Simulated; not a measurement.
# The cost of calculations on CdSi2NH6Cl

CdSi2NH6Cl (SMILES [SiH3][N]([SiH3])[Cd][Cl]) has 11 atoms, and is taken here as neutral and with spin multiplicity 1. A run at the CCSD(T)/def2-SVP level (129 basis functions) finished in 25 s, on 4 threads of an Arm Neoverse V1. Every run below took under a minute.

Neighbour distances: Cd–Cl 2.26 Å, Cd–N 2.01 Å, Si–N 1.72 Å, Si–H 1.49 Å. Single points, computed with an electronic-structure code. Settings: core potential. Each one ran with 4 threads of an Arm Neoverse V1.

| Method | Basis | Energy (hartree) | Correlation energy (hartree) | HOMO–LUMO gap (eV) | Dipole (D) | Wall time | Notes |
| --- | --- | --- | --- | --- | --- | --- | --- |
| LDA | def2-TZVPP (297 functions) | −1260.86026 | – | 3.35 | – | 3.4 s |  |
| BLYP-D4 | def2-TZVPP (297 functions) | −1265.39880 | – | 3.47 | – | 4.6 s |  |
| B97M-V | def2-TZVPP (297 functions) | −1265.17535 | – | 3.96 | – | 18 s |  |
| r²SCAN-D4 | def2-TZVPP (297 functions) | −1265.40126 | – | 4.00 | 0.97 | 11 s | also forces |
| HSE06-D4 | def2-TZVPP (297 functions) | −1264.96642 | – | 4.88 | – | 8.0 s |  |
| PBE0-D4 | def2-TZVPP (297 functions) | −1264.99211 | – | 5.65 | – | 9.0 s |  |
| ωB97X-V | def2-TZVPP (297 functions) | −1265.25407 | – | 10.00 | – | 18 s |  |
| PBE-QIDH | def2-TZVPP (297 functions) | −1264.68378 | – | – | – | 14 s | 16 frozen orbitals |
| MP2 | def2-TZVPP (297 functions) | −1263.69556 | −1.36293 | – | – | 9.0 s | 16 frozen orbitals |
| RPA@PBE | def2-TZVPP (297 functions) | −1264.33508 | −2.08596 | – | – | 14 s | 16 frozen orbitals |
| CCSD(T) | def2-SVP (129 functions) | −1262.79781 | −0.93744 | – | – | 25 s | 16 frozen orbitals |

With matching settings and hardware, PBE-QIDH/def2-TZVPP took about 3.0 times as long as BLYP-D4/def2-TZVPP, MP2/def2-TZVPP about 2.0 times and RPA@PBE/def2-TZVPP about 2.9 times. No ratio to BLYP-D4/def2-TZVPP is drawn for r²SCAN-D4/def2-TZVPP or CCSD(T)/def2-SVP, since the runs differ in settings.

The CCSD(T)/def2-SVP run was launched with `dft run in.yaml --threads 4 --pin off --events-out ev --progress --plain --max-ram 11315MiB`.

Times are wall-clock times, each measured once on a shared host, where other jobs can slow it. The program was a development build of December 2026, and later builds may differ in speed. Unless noted, its times include a search for a lower state from other starts. Results belong to these settings; their convergence is not shown here.
